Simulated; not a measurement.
The cost of calculations on B2O3

The system is a periodic cell of composition B2O3. A run at the HSE06 level (60 atoms, 1×1×1 shifted k mesh) took 21 s, on 8 threads of an Intel Xeon 6975P-C (Granite Rapids).

Cell: 60 atoms, space group P3_121, edges of 11.257, 11.257 and 9.429 Å, angles of 131.3°, 131.3° and 84°, 9.13 Å³ per atom. Single points with forces, run with an electronic-structure code. Settings: a 1×1×1 shifted k mesh; no spin polarisation.

Method  Basis                         Gap (eV)  Largest force (eV/Å)  Wall time  Hardware
PBEsol  PAW (an earlier set), 420 eV  6.63      0.030                 3.0 s      8 threads, Intel Xeon 6975P-C (Granite Rapids)
r²SCAN  PAW (an earlier set), 500 eV  7.62      0.215                 4.9 s      8 threads, Intel Xeon 6975P-C (Granite Rapids)
HSE06   PAW (an earlier set), 420 eV  8.74      0.344                 21 s       8 threads, Intel Xeon 6975P-C (Granite Rapids)
HSE06   PAW (an earlier set), 420 eV  8.74      0.344                 8.5 s      1 × NVIDIA H100 + 2 threads, AMD EPYC 7R13 (Zen 3)

No ratio to PBEsol is drawn for r²SCAN, HSE06 (CPU) or HSE06 (GPU), since the runs differ in hardware or settings. The gap is 2.11 eV wider with HSE06 (CPU) than with PBEsol.

The HSE06 (CPU) run was launched with:
    dft run input.yaml --threads 8 --pin off --max-ram 19783MiB --backend cpu --events-out ev --progress --plain --runs-dir out

Each time is the wall time of a single run on a host shared with other jobs, which makes it rough. Other jobs may have used the GPU too. The times of the program are those of a development build of December 2026. Gaps are read on the k mesh, which can miss the band edges. The 1×1×1 mesh is coarse, and a denser one would cost more. The results hold for the settings shown, and need not be converged.
